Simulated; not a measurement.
# The cost of calculations on C2H5BO2

C2H5BO2 (SMILES OC1(O)BC1) has 10 atoms, and is taken here as neutral and with spin multiplicity 1. A run at the CCSD(T)/def2-TZVPP level (225 basis functions) finished in 3.0 min, on 2 threads of an Arm Neoverse V2. Every run below took under five minutes.

Neighbour distances include: C–O 1.38 to 1.40 Å, C–C 1.52 Å, B–C 1.54 Å, O–H 0.96 to 0.97 Å. Single points, run with an electronic-structure code. Hardware for each run: 2 threads of an Arm Neoverse V2.

| Method | Basis | Energy (hartree) | Correlation energy (hartree) | HOMO–LUMO gap (eV) | Dipole (D) | Wall time | Notes |
| --- | --- | --- | --- | --- | --- | --- | --- |
| LDA | def2-TZVPP (225 functions) | −252.46469 | – | 2.88 | – | 1.6 s |  |
| revPBE-D4 | def2-TZVPP (225 functions) | −254.49094 | – | 3.11 | – | 2.6 s |  |
| B97M-V | def2-TZVPP (225 functions) | −254.51450 | – | 3.72 | – | 12 s |  |
| r²SCAN-D4 | def2-TZVPP (225 functions) | −254.40971 | – | 3.64 | 0.35 | 6.5 s | also forces |
| HSE06-D4 | def2-TZVPP (225 functions) | −254.24901 | – | 4.61 | – | 3.6 s |  |
| PBE0-D4 | def2-TZVPP (225 functions) | −254.26255 | – | 5.40 | – | 3.2 s |  |
| ωB97X-V | def2-TZVPP (225 functions) | −254.46910 | – | 10.06 | – | 9.5 s |  |
| PBE-QIDH | def2-TZVPP (225 functions) | −254.21682 | – | – | – | 7.0 s | 5 frozen orbitals |
| MP2 | def2-QZVPP (435 functions) | −254.05986 | −0.96737 | – | – | 29 s | 5 frozen orbitals |
| RPA@PBE | def2-TZVPP (225 functions) | −254.45808 | −1.43164 | – | – | 8.0 s | 5 frozen orbitals |
| CCSD(T) | def2-TZVPP (225 functions) | −254.04570 | −0.96477 | – | – | 3.0 min | 5 frozen orbitals |

With matching settings and hardware, PBE-QIDH/def2-TZVPP took about 4.5 times as long as LDA/def2-TZVPP, RPA@PBE/def2-TZVPP about 5.2 times and CCSD(T)/def2-TZVPP about 110 times. No ratio to LDA/def2-TZVPP is drawn for r²SCAN-D4/def2-TZVPP or MP2/def2-QZVPP, since the runs differ in settings.

The CCSD(T)/def2-TZVPP run was launched with `dft run in.yaml --threads 2 --pin off --events-out ev --progress --plain --max-ram 4352MiB`.

Times are wall-clock times, each measured once on a shared host, where other jobs can slow it. The program was a development build of December 2026, and later builds may differ in speed. Unless noted, its times include a search for a lower state from other starts. The results hold for the settings shown, and need not be converged.
